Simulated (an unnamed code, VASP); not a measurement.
# Timings for C12H24O4: PBE and r²SCAN

The system is a disordered cell of composition C12H24O4. A run at the r²SCAN level (40 atoms, 1×1×1 k mesh) finished in 8.0 min in VASP, with 1 MPI rank on an Intel Xeon Platinum 8481C (Sapphire Rapids).

Starting cell: 40 atoms, edges of 8.707 Å, angles of 90°, 16.50 Å³ per atom. Relaxation of the atoms, computed with the unnamed code. Further output: fields on a grid. Settings: plane waves to 420 eV with PAW; a 1×1×1 k mesh; no spin polarisation; PBE-D3(BJ). Result: gap 5.52 eV.

Another structure of this composition: 40 atoms, edges of 7.597 Å, angles of 90°, 10.96 Å³ per atom. Single point with forces and stress, computed with VASP 6.6.1. Settings: plane waves to 580 eV with PAW (C, H, O); a 1×1×1 k mesh; no spin polarisation. r²SCAN took 8.0 min with 1 MPI rank on an Intel Xeon Platinum 8481C (Sapphire Rapids). Result: gap 5.06 eV, pressure −0.3 GPa, largest force 3.580 eV/Å.

The forces show that the atoms are well away from equilibrium. The time of r²SCAN includes a first step with PBE, which took 2.4 min.

Each step of the r²SCAN run was launched with `mpirun -np 1 vasp_gam > vasp.out`.

Times are wall-clock times, each measured once on a shared host, where other jobs can slow it. Gaps lie between the cell's highest filled and lowest empty level on the k mesh. The 1×1×1 mesh is coarse, and a denser one would cost more. The results hold for the settings shown, and need not be converged.
